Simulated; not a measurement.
# The cost of calculations on CH4OSb

CH4OSb (SMILES O[CH2][SbH-]) has 7 atoms, and is taken here with a charge of −1 and with spin multiplicity 1. A run at the r²SCAN-D4/def2-SVPD level (107 basis functions) finished in 3.3 s, on 2 threads of an Arm Neoverse V1. Every run below took under ten seconds.

Neighbour distances include: C–Sb 2.34 Å, C–O 1.34 Å, Sb–H 1.52 Å, O–H 0.97 Å. Single points, run with an electronic-structure code. Hardware for each run: 2 threads of an Arm Neoverse V1.

| Method | Basis | Energy (hartree) | Wall time | Notes |
| --- | --- | --- | --- | --- |
| r²SCAN-D4 | def2-SVPD (107 functions) | −355.80007 | 3.3 s | no search from other starts; core potential |
| HF | STO-3G (41 functions) | −6364.55586 | 0.28 s |  |

No cost ratio is given, since the runs differ in settings.

The r²SCAN-D4/def2-SVPD run was launched with `dft run input.yaml --threads 2 --pin off --max-ram 4350MiB --events-out events.jsonl --progress --plain --runs-dir runs`.

Each time is the wall time of a single run on a shared host, where other jobs can slow it. The program was a development build of December 2026, and later builds may differ in speed. Unless noted, its times include a search for a lower state from other starts. The results hold for the settings shown, and need not be converged.
